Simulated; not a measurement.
# The cost of calculations on CH3OSi

CH3OSi has 6 atoms, and is taken here as neutral and with spin multiplicity 2. A run at the MP2/def2-TZVP level (117 basis functions) took 3.3 s, on 1 thread of an Intel Xeon 6975P-C (Granite Rapids). Every run below took under a minute.

Neighbour distances: Si–O 1.66 Å, C–O 1.41 Å, C–H 1.10 to 1.11 Å. Single points, computed with an electronic-structure code. Settings: def2-TZVP (117 functions); unrestricted. Each one ran with 1 thread of an Intel Xeon 6975P-C (Granite Rapids).

| Method | Energy (hartree) | Correlation energy (hartree) | Wall time | Notes |
| --- | --- | --- | --- | --- |
| PBE | −404.35324 | – | 2.6 s |  |
| r²SCAN | −404.54255 | – | 5.1 s |  |
| HF | −403.43422 | – | 3.3 s |  |
| B3LYP | −404.66060 | – | 2.5 s |  |
| ωB97M-V | −404.57088 | – | 15 s |  |
| MP2 | −403.91336 | −0.47913 | 3.3 s | 7 frozen orbitals |

No ratio to PBE is drawn for the higher levels, because of searches for a lower state.

The MP2 run was launched with `dft run input.yaml --threads 1 --pin off --max-ram 3480MiB --events-out events.jsonl --progress --plain --runs-dir runs`.

Times are wall-clock times, each measured once on a shared host, where other jobs can slow it. The program was a development build of December 2026, and later builds may differ in speed. Unless noted, its times include a search for a lower state from other starts. Results belong to these settings; their convergence is not shown here.
